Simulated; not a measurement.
C4H4ClNO at 3 levels of theory: results, times and hardware

C4H4ClNO (SMILES Cc1cnc(Cl)o1) has 11 atoms, and is taken here as neutral and with spin multiplicity 1. A run at the CCSD(T)/def2-SVP level (122 basis functions) finished in 21 s, on 2 threads of an Intel Xeon at 2.7 GHz. Every run below took under a minute.

Neighbour distances include: C–Cl 1.71 Å, C–O 1.35 to 1.38 Å, C–N 1.29 to 1.39 Å, C–C 1.36 to 1.48 Å. Single points, computed with an electronic-structure code. Hardware for each run: 2 threads of an Intel Xeon at 2.7 GHz.

Method   Basis                       Energy (hartree)  Correlation energy (hartree)  Wall time  Notes
MP2      def2-TZVPP (284 functions)  −743.96438        −1.25652                      15 s       11 frozen orbitals
CCSD(T)  def2-SVP (122 functions)    −743.30534        −1.08205                      21 s       11 frozen orbitals

No ratio is drawn from the two times, since the runs differ in settings.

Another geometry was used too. Neighbour distances include: C–Cl 1.68 Å, C–O 1.34 to 1.37 Å, C–N 1.29 to 1.37 Å, C–C 1.36 to 1.48 Å. Single point, computed with an electronic-structure code. Settings: def2-SVP (122 functions); no search from other starts. r²SCAN-D4 took 2.0 s on 2 threads of an Intel Xeon at 2.7 GHz. Result: energy −744.45189 hartree.

The CCSD(T)/def2-SVP run was launched with:
    dft run input.yaml --threads 2 --pin off --max-ram 4350MiB --events-out events.jsonl --progress --plain --runs-dir runs

Times are wall-clock times, each measured once on a host shared with other jobs, which makes it rough. The program was a development build of December 2026, and later builds may differ in speed. Unless noted, its times include a search for a lower state from other starts. Results belong to these settings; their convergence is not shown here.
